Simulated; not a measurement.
# How long does CCSD(T) take for C4H4ClFO3?

C4H4ClFO3 (SMILES O=C1OCC(F)(Cl)CO1) has 13 atoms, and is taken here as neutral and with spin multiplicity 1. A run at the CCSD(T)/def2-SVP level (150 basis functions) took 62 s, on 4 threads of an Arm Neoverse V1. Every run below took under five minutes.

Neighbour distances include: C–Cl 1.79 Å, C–F 1.36 Å, C–O 1.19 to 1.42 Å, C–C 1.51 Å. Single points, run with an electronic-structure code. Each run used 4 threads of an Arm Neoverse V1.
- MP2 (def2-TZVPP, 346 functions; 13 frozen orbitals): 14 s; energy −939.29969 hartree, correlation energy −1.76326 hartree
- CCSD(T) (def2-SVP, 150 functions; 13 frozen orbitals): 62 s; energy −938.27423 hartree, correlation energy −1.46925 hartree

No cost ratio is given, since the runs differ in settings.

Another geometry was used too. Neighbour distances include: C–Cl 1.78 Å, C–F 1.36 Å, C–O 1.19 to 1.42 Å, C–C 1.52 Å. Single point, run with an electronic-structure code. Settings: def2-SVP (150 functions); no search from other starts. r²SCAN-D4 took 2.4 s on 4 threads of an Arm Neoverse V1. Result: energy −939.77638 hartree.

The CCSD(T)/def2-SVP run was launched with `dft run input.yaml --threads 4 --pin off --max-ram 7830MiB --events-out events.jsonl --progress --plain --runs-dir runs`.

Times are wall-clock times, each measured once on a host shared with other jobs, which makes it rough. The program was a development build of December 2026, and later builds may differ in speed. Unless noted, its times include a search for a lower state from other starts. The results hold for the settings shown, and need not be converged.
